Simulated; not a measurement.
# CH5NbO2S at 11 levels of theory: results, times and hardware

CH5NbO2S (SMILES [CH3][Nb]([OH])([OH])=[S]) has 10 atoms, and is taken here as neutral and with spin multiplicity 1. A run at the CCSD(T)/def2-TZVPP level (261 basis functions) needed 84 s, on 4 threads of an Intel Xeon 6975P-C (Granite Rapids). Every run below took under five minutes.

Neighbour distances include: Nb–S 2.15 Å, Nb–O 1.88 Å, Nb–C 2.14 Å, O–H 0.96 Å. Single points, computed with an electronic-structure code. Settings: core potential. Hardware for each run: 4 threads of an Intel Xeon 6975P-C (Granite Rapids).

| Method | Basis | Energy (hartree) | Correlation energy (hartree) | HOMO–LUMO gap (eV) | Dipole (D) | Wall time | Notes |
| --- | --- | --- | --- | --- | --- | --- | --- |
| BLYP-D4 | def2-TZVPP (261 functions) | −646.97350 | – | 3.84 | – | 1.6 s |  |
| revPBE-D4 | def2-TZVPP (261 functions) | −646.96166 | – | 3.90 | – | 1.4 s |  |
| B97M-V | def2-TZVPP (261 functions) | −646.88111 | – | 4.34 | – | 5.5 s |  |
| r²SCAN-D4 | def2-TZVPP (261 functions) | −646.93322 | – | 4.26 | 1.56 | 3.1 s | also forces |
| HSE06-D4 | def2-TZVPP (261 functions) | −646.63955 | – | 5.11 | – | 2.4 s |  |
| PBE0-D4 | def2-TZVPP (261 functions) | −646.65710 | – | 5.88 | – | 2.1 s |  |
| r²SCAN0-D4 | def2-TZVPP (261 functions) | −646.84026 | – | 6.14 | – | 3.2 s |  |
| PBE-QIDH | def2-TZVPP (261 functions) | −646.48013 | – | – | – | 4.3 s | 8 frozen orbitals |
| MP2 | def2-QZVPP (472 functions) | −646.10712 | −1.42606 | – | – | 14 s | 8 frozen orbitals |
| RPA@PBE | def2-TZVPP (261 functions) | −646.56615 | −1.99211 | – | – | 4.2 s | 8 frozen orbitals |
| CCSD(T) | def2-TZVPP (261 functions) | −646.03544 | −1.37853 | – | – | 84 s | 8 frozen orbitals |

With matching settings and hardware, PBE-QIDH/def2-TZVPP took about 2.7 times as long as BLYP-D4/def2-TZVPP, RPA@PBE/def2-TZVPP about 2.6 times and CCSD(T)/def2-TZVPP about 53 times. No ratio to BLYP-D4/def2-TZVPP is drawn for r²SCAN-D4/def2-TZVPP or MP2/def2-QZVPP, since the runs differ in settings.

The CCSD(T)/def2-TZVPP run was launched with `dft run in.yaml --threads 4 --pin off --events-out ev --progress --plain --max-ram 10444MiB`.

Each time is the wall time of a single run on a host shared with other jobs, which makes it rough. The times of the program are those of a development build of December 2026. Unless noted, its times include a search for a lower state from other starts. Results belong to these settings; their convergence is not shown here.
